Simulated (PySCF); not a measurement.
# Timings for C9H17N: B97-2 and PBE0

C9H17N (SMILES CCC#CCN(CC)CC) has 27 atoms, and is taken here as neutral and with spin multiplicity 1. An NMR calculation at the PBE0/6-31G* level (174 basis functions) needed 53 s in PySCF, on 1 thread of an Arm Neoverse N1. Every run below took under a minute.

Neighbour distances: C–N 1.45 to 1.46 Å, C–C 1.20 to 1.53 Å, C–H 1.09 to 1.10 Å. NMR calculations, computed with PySCF 2.14.0 (with in-house routines). Settings: 6-31G* (174 functions); density fitting. Each one ran with 1 thread of an Arm Neoverse N1.

| Method | Mean C shielding (ppm) | Mean H shielding (ppm) | HOMO–LUMO gap (eV) | Wall time |
| --- | --- | --- | --- | --- |
| B97-2 | 156.8 | 30.61 | 7.29 | 52 s |
| PBE0 | 157.5 | 30.49 | 7.60 | 53 s |

Times are wall-clock times, each measured once on a shared host, where other jobs can slow it. The results hold for the settings shown, and need not be converged.
